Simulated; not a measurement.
# How long does CCSD(T) take for SiNH2OCl?

SiNH2OCl (SMILES N[Si](=O)Cl) has 6 atoms, and is taken here as neutral and with spin multiplicity 1. A run at the CCSD(T)/def2-TZVP level (148 basis functions) needed 59 s, on 1 thread of an Intel Xeon at 2.5 GHz (Skylake/Cascade Lake). Every run below took under a minute.

Neighbour distances: Si–Cl 2.05 Å, Si–O 1.53 Å, Si–N 1.68 Å, N–H 1.01 to 1.02 Å. Single points, run with an electronic-structure code. Each one ran with 1 thread of an Intel Xeon at 2.5 GHz (Skylake/Cascade Lake).

| Method | Basis | Energy (hartree) | Correlation energy (hartree) | HOMO–LUMO gap (eV) | Dipole (D) | Wall time | Notes |
| --- | --- | --- | --- | --- | --- | --- | --- |
| PBE0 | def2-TZVPD (184 functions) | −880.64232 | – | 7.07 | 4.78 | 15 s | also forces |
| CCSD(T) | def2-TZVP (148 functions) | −879.88306 | −0.79261 | – | – | 59 s | 12 frozen orbitals |

No cost ratio is given, since the runs differ in settings.

Another geometry was used too. Neighbour distances: Si–Cl 1.99 Å, Si–O 1.50 Å, Si–N 1.69 Å, N–H 1.01 Å. Single point, run with an electronic-structure code. Settings: def2-SVP (74 functions); no search from other starts. r²SCAN-D4 took 3.6 s on 1 thread of an Intel Xeon at 2.5 GHz (Skylake/Cascade Lake). Result: energy −880.50257 hartree.

The CCSD(T)/def2-TZVP run was launched with `dft run input.yaml --threads 1 --pin off --max-ram 2610MiB --events-out events.jsonl --progress --plain --runs-dir runs`.

Times are wall-clock times, each measured once on a host shared with other jobs, which makes it rough. The times of the program are those of a development build of December 2026. Unless noted, its times include a search for a lower state from other starts. Results belong to these settings; their convergence is not shown here.
